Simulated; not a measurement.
# What PBE and PBE0 cost for CBCl

CBCl (SMILES B#CCl) has 3 atoms, and is taken here as neutral and with spin multiplicity 1. A run at the PBE0-D4/def2-TZVPP level (104 basis functions) finished in 3.1 s, on 2 threads of an Arm Neoverse N1.

Neighbour distances: C–Cl 1.59 Å, B–C 1.52 Å. The geometry need not be a minimum. Single points with forces, computed with an electronic-structure code. Settings: def2-TZVPP (104 functions). Hardware for each run: 2 threads of an Arm Neoverse N1.

| Method | Energy (hartree) | HOMO–LUMO gap (eV) | Dipole (D) | Wall time |
| --- | --- | --- | --- | --- |
| PBE-D4 | −522.66855 | – | 2.08 | 3.7 s |
| r²SCAN-D4 | −522.86283 | – | 2.13 | 8.0 s |
| PBE0-D4 | −522.69547 | 1.79 | 2.25 | 3.1 s |
| ωB97M-V | −522.88640 | – | 2.58 | 13 s |

With matching settings and hardware, r²SCAN-D4 took about 2.2 times as long as PBE-D4, and ωB97M-V about 3.4 times.

The PBE0-D4 run was launched with `dft run in.yaml --threads 2 --pin off --events-out ev --progress --plain --max-ram 3481MiB`.

Each time is the wall time of a single run on a host shared with other jobs, which makes it rough. The times of the program are those of a development build of December 2026. Unless noted, its times include a search for a lower state from other starts. The results hold for the settings shown, and need not be converged.
